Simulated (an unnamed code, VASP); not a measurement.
# Timings for Ca33O31: HSE06

The system is a supercell of composition Ca33O31 with a charge of −2 per cell. A run at the HSE06 level (64 atoms, 1×1×1 shifted k mesh) took 13 s in the unnamed code, on one NVIDIA GB200 GPU and 8 threads of an Arm Neoverse V2.

Cell: 64 atoms, edges of 9.535 Å, angles of 90°, 13.55 Å³ per atom. Single point with forces, populations and analysis of states, computed with the unnamed code. Settings: plane waves to 420 eV with PAW; a 1×1×1 shifted k mesh; no spin polarisation; symmetry off. HSE06 took 13 s on one NVIDIA GB200 GPU and 8 threads of an Arm Neoverse V2. Result: gap 1.36 eV, largest force 0.345 eV/Å.

The cell is the same as above. Single point with forces and stress, run with VASP 6.6.1. Settings: plane waves to 520 eV with PAW (Ca_sv, O); a 1×1×1 shifted k mesh; no spin polarisation; symmetry off. Result: largest force 0.058 eV/Å.

The HSE06 run was launched with `dft run in.yaml --threads 8 --pin off --max-ram 118750MiB --runs-dir r --events-out ev --progress --plain --backend cuda --devices 0, --max-vram 170GiB`.

Each time is the wall time of a single run on a host shared with other jobs, which makes it rough. Other jobs may have used the GPU too. The unnamed code was a development build of December 2026, and later builds may differ in speed. Gaps lie between the cell's highest filled and lowest empty level on the k mesh. Results belong to these settings; their convergence is not shown here.
